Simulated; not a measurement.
The cost of calculations on Cr3

Cr3 has 3 atoms, and is taken here with a charge of +1 and with spin multiplicity 6, which need not be its ground state. A run at the RPA@PBE/def2-TZVP level (135 basis functions) needed 3.9 s, on 4 threads of an Arm Neoverse V2, building on an earlier run.

Neighbour distances: Cr–Cr 2.62 to 2.85 Å. Single points, run with an electronic-structure code. Settings: def2-TZVP (135 functions); unrestricted; no search from other starts; started from an earlier run. Each run used 4 threads of an Arm Neoverse V2.

Method     Energy (hartree)  Correlation energy (hartree)  Wall time  Notes
PBE-D4     −3132.47653       –                             2.4 s
revPBE-D4  −3132.88089       –                             2.5 s
r²SCAN-D4  −3133.10056       –                             6.5 s
HF         −3129.81994       –                             1.7 s
LC-ωPBE    −3132.58468       –                             3.5 s
PBE0-D4    −3132.54163       –                             3.9 s
ωB97X-V    −3132.70825       –                             9.5 s
RPA@PBE    −3131.26196       −1.59530                      3.9 s      15 frozen orbitals

No ratio to PBE-D4 is drawn for the higher levels, because of a start from an earlier run. ⟨S²⟩ of the unrestricted determinant reaches 14.04, against 8.75 for a pure spin state.

The RPA@PBE run was launched with:
    dft run in.yaml --threads 4 --pin off --events-out ev --progress --plain --max-ram 3916MiB

Each time is the wall time of a single run on a host shared with other jobs, which makes it rough. The program was a development build of December 2026, and later builds may differ in speed. The results hold for the settings shown, and need not be converged.
